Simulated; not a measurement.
# Timings for InH3S3: RPA@HF and PBE0

InH3S3 (SMILES [SH][In]([SH])[SH]) has 7 atoms, and is taken here as neutral and with spin multiplicity 3, which need not be its ground state. A run at the PBE0/def2-TZVPD level (221 basis functions) needed 90 s, on 2 threads of an Arm Neoverse V2.

Neighbour distances: In–S 2.38 Å, S–H 1.34 Å. Single point, computed with an electronic-structure code. Settings: STO-3G (57 functions); unrestricted. RPA@HF (33 frozen orbitals) took 4.9 s on 4 threads of an Intel Xeon Platinum 8488C (Sapphire Rapids). Result: energy −6864.20009 hartree, correlation energy −0.11621 hartree.

Another geometry was used too. Neighbour distances: In–S 2.39 to 2.40 Å, S–H 1.35 Å. Single point, run with an electronic-structure code. Settings: def2-TZVPD (221 functions); unrestricted; core potential. PBE0 took 90 s on 2 threads of an Arm Neoverse V2. Result: energy −1386.09496 hartree.

The PBE0/def2-TZVPD run was launched with `dft run input.yaml --threads 2 --pin off --max-ram 5220MiB --events-out events.jsonl --progress --plain --runs-dir runs`.

Each time is the wall time of a single run on a host shared with other jobs, which makes it rough. The times of the program are those of a development build of December 2026. Unless noted, its times include a search for a lower state from other starts. The results hold for the settings shown, and need not be converged.
